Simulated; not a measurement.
The cost of calculations on C2H3FSe

C2H3FSe (SMILES CC(F)=[Se]) has 7 atoms, and is taken here as neutral and with spin multiplicity 1. A run at the CCSD(T)/def2-TZVPP level (183 basis functions) finished in 2.1 min, on 2 threads of an Arm Neoverse V1.

Neighbour distances: C–Se 1.75 Å, C–F 1.33 Å, C–C 1.48 Å, C–H 1.09 to 1.10 Å. Single points, computed with an electronic-structure code. Hardware for each run: 2 threads of an Arm Neoverse V1.

Method      Basis                       Energy (hartree)  Correlation energy (hartree)  HOMO–LUMO gap (eV)  Dipole (D)  Wall time  Notes
BLYP-D4     def2-TZVPP (183 functions)  −2579.47495       –                             2.37                –           2.5 s
revPBE-D4   def2-TZVPP (183 functions)  −2579.23077       –                             2.43                –           2.7 s
B97M-V      def2-TZVPP (183 functions)  −2578.99324       –                             2.92                –           14 s
r²SCAN-D4   def2-TZVPP (183 functions)  −2579.36934       –                             2.75                2.57        7.0 s      also forces
HSE06-D4    def2-TZVPP (183 functions)  −2578.98937       –                             3.66                –           4.2 s
PBE0-D4     def2-TZVPP (183 functions)  −2578.99488       –                             4.43                –           4.4 s
r²SCAN0-D4  def2-TZVPP (183 functions)  −2579.33577       –                             4.65                –           6.5 s
B2PLYP      def2-TZVPP (183 functions)  −2578.96434       –                             –                   –           7.5 s      12 frozen orbitals
MP2         def2-QZVPP (350 functions)  −2578.06133       −1.19741                      –                   –           32 s       12 frozen orbitals
RPA@PBE     def2-TZVPP (183 functions)  −2578.06605       −1.31241                      –                   –           6.5 s      12 frozen orbitals
CCSD(T)     def2-TZVPP (183 functions)  −2577.70925       −0.90058                      –                   –           2.1 min    12 frozen orbitals

On like hardware and at like settings, B2PLYP/def2-TZVPP took about 3.0 times as long as BLYP-D4/def2-TZVPP, RPA@PBE/def2-TZVPP about 2.6 times and CCSD(T)/def2-TZVPP about 49 times. No ratio to BLYP-D4/def2-TZVPP is drawn for r²SCAN-D4/def2-TZVPP or MP2/def2-QZVPP, since the runs differ in settings.

The CCSD(T)/def2-TZVPP run was launched with:
    dft run in.yaml --threads 2 --pin off --events-out ev --progress --plain --max-ram 4352MiB

Times are wall-clock times, each measured once on a shared host, where other jobs can slow it. The times of the program are those of a development build of December 2026. Unless noted, its times include a search for a lower state from other starts. The results hold for the settings shown, and need not be converged.
